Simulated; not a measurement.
# How long does r²SCAN take for C5H9FOS?

C5H9FOS (SMILES CCC1(F)CCS1=O) has 17 atoms, and is taken here as neutral and with spin multiplicity 1. A run at the r²SCAN-D4/def2-SVP level (161 basis functions) needed 2.4 s, on 4 threads of an Arm Neoverse V2. Every run below took under ten seconds.

Neighbour distances include: S–O 1.46 Å, C–S 1.87 to 1.90 Å, C–F 1.38 Å, C–C 1.51 to 1.53 Å. Single points, computed with an electronic-structure code. Each run used 4 threads of an Arm Neoverse V2.

| Method | Basis | Energy (hartree) | Wall time | Notes |
| --- | --- | --- | --- | --- |
| r²SCAN-D4 | def2-SVP (161 functions) | −768.51601 | 2.4 s | no search from other starts |
| HF | STO-3G (53 functions) | −757.16914 | 0.24 s |  |

No ratio is drawn from the two times, since the runs differ in settings.

The r²SCAN-D4/def2-SVP run was launched with `dft run input.yaml --threads 4 --pin off --max-ram 7830MiB --events-out events.jsonl --progress --plain --runs-dir runs`.

Each time is the wall time of a single run on a shared host, where other jobs can slow it. The program was a development build of December 2026, and later builds may differ in speed. Unless noted, its times include a search for a lower state from other starts. Results belong to these settings; their convergence is not shown here.
